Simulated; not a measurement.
# LaTlO2 at 5 levels of theory: results, times and hardware

The system is a crystal of composition LaTlO2. A run at the HSE06 level (4 atoms, 6×6×6 k mesh) needed 5.8 min, on 2 threads of an Arm Neoverse V1. Every run below took under ten minutes.

Cell: 4 atoms, space group R-3m, edges of 6.723 Å, angles of 32.3°, 19.28 Å³ per atom. Single points with forces and stress, run with an electronic-structure code. Settings: a 6×6×6 k mesh; no spin polarisation.

| Method | Basis | Gap (eV) | Pressure (GPa) | Largest force (eV/Å) | Wall time | Hardware | Notes |
| --- | --- | --- | --- | --- | --- | --- | --- |
| PBE | PAW, 420 eV | 2.02 | 1.5 | 0.052 | 2.4 s | 4 threads, Arm Neoverse N1 | also fields on a grid |
| r²SCAN | PAW, 500 eV | 2.26 | 0.0 | 0.003 | 5.6 s | 2 threads, Arm Neoverse V1 |  |
| HSE06 | PAW, 420 eV | 2.82 | −0.1 | 0.091 | 5.8 min | 2 threads, Arm Neoverse V1 | also bands on a path |
| PBE0 | PAW, 420 eV | 3.50 | −0.1 | 0.075 | 5.8 min | 2 threads, Arm Neoverse V1 | also bands on a path |

No ratio to PBE is drawn for r²SCAN, HSE06 or PBE0, since the runs differ in hardware and settings. The gap is 0.80 eV wider with HSE06 than with PBE.

Starting cell: 4 atoms, space group R-3m, edges of 6.818 Å, angles of 32°, 19.75 Å³ per atom. Relaxations of cell and atoms, computed with an electronic-structure code. Settings: an 8×8×8 k mesh; no spin polarisation. Each one ran with 2 threads of an Arm Neoverse V1.

| Method | Basis | Relaxed volume (Å³/atom) | Gap (eV) | Wall time |
| --- | --- | --- | --- | --- |
| LDA | PAW, 420 eV | 18.12 | 1.97 | 29 s |
| r²SCAN | PAW, 500 eV | 19.28 | 2.26 | 43 s |

No ratio is drawn from the two times, since the runs differ in settings.

The HSE06 run was launched with `dft run input.yaml --threads 2 --pin off --max-ram 2211MiB --backend cpu --events-out ev --progress --plain --runs-dir out`.

Each time is the wall time of a single run on a host shared with other jobs, which makes it rough. The times of the program are those of a development build of December 2026. Gaps are read on the k mesh, which can miss the band edges. The results hold for the settings shown, and need not be converged.
